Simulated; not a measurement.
# Na2Al3: results and run times by method

The system is a crystal of composition Na2Al3. A run at the r²SCAN level (10 atoms, 8×8×2 k mesh) finished in 33 s, on 1 thread of an Intel Xeon at 2.7 GHz. Every run below took under a minute.

Cell: 10 atoms, space group P4/nmm, edges of 3.955, 3.955 and 16.599 Å, angles of 90°, 25.96 Å³ per atom. Single points with forces and stress, computed with an electronic-structure code. Settings: no spin polarisation. Each one ran with 1 thread of an Intel Xeon at 2.7 GHz.

| Method | Basis | k mesh | Gap (eV) | Pressure (GPa) | Largest force (eV/Å) | Wall time |
| --- | --- | --- | --- | --- | --- | --- |
| PBE | PAW, 420 eV | 6×6×2 | none | 0.0 | 0.160 | 26 s |
| r²SCAN | PAW, 500 eV | 8×8×2 | none | −0.8 | 0.163 | 33 s |

No ratio is drawn from the two times, since the runs differ in settings.

The r²SCAN run was launched with `dft run input.yaml --threads 1 --pin off --max-ram 2560MiB --backend cpu --events-out ev --progress --plain --runs-dir out`.

Times are wall-clock times, each measured once on a shared host, where other jobs can slow it. The times of the program are those of a development build of December 2026. Results belong to these settings; their convergence is not shown here.
